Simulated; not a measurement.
Timings for CH5B3: HF and r²SCAN

CH5B3 (SMILES B[B+][CH]B) has 9 atoms, and is taken here with a charge of +1 and with spin multiplicity 2. A run at the r²SCAN-D4/def2-SVP level (81 basis functions) needed 5.1 s, on 1 thread of an Arm Neoverse N1. Every run below took under ten seconds.

Neighbour distances: B–C 1.44 to 1.49 Å, B–B 1.58 Å, C–H 1.10 Å, B–H 1.17 Å. Single points, run with an electronic-structure code. Settings: unrestricted. Each one ran with 1 thread of an Arm Neoverse N1.

Method     Basis                    Energy (hartree)  Wall time  Notes
r²SCAN-D4  def2-SVP (81 functions)  −115.05424        5.1 s      no search from other starts
HF         STO-3G (25 functions)    −113.09862        0.22 s

No cost ratio is given, since the runs differ in settings.

The r²SCAN-D4/def2-SVP run was launched with:
    dft run input.yaml --threads 1 --pin off --max-ram 2610MiB --events-out events.jsonl --progress --plain --runs-dir runs

Each time is the wall time of a single run on a host shared with other jobs, which makes it rough. The times of the program are those of a development build of December 2026. Unless noted, its times include a search for a lower state from other starts. The results hold for the settings shown, and need not be converged.
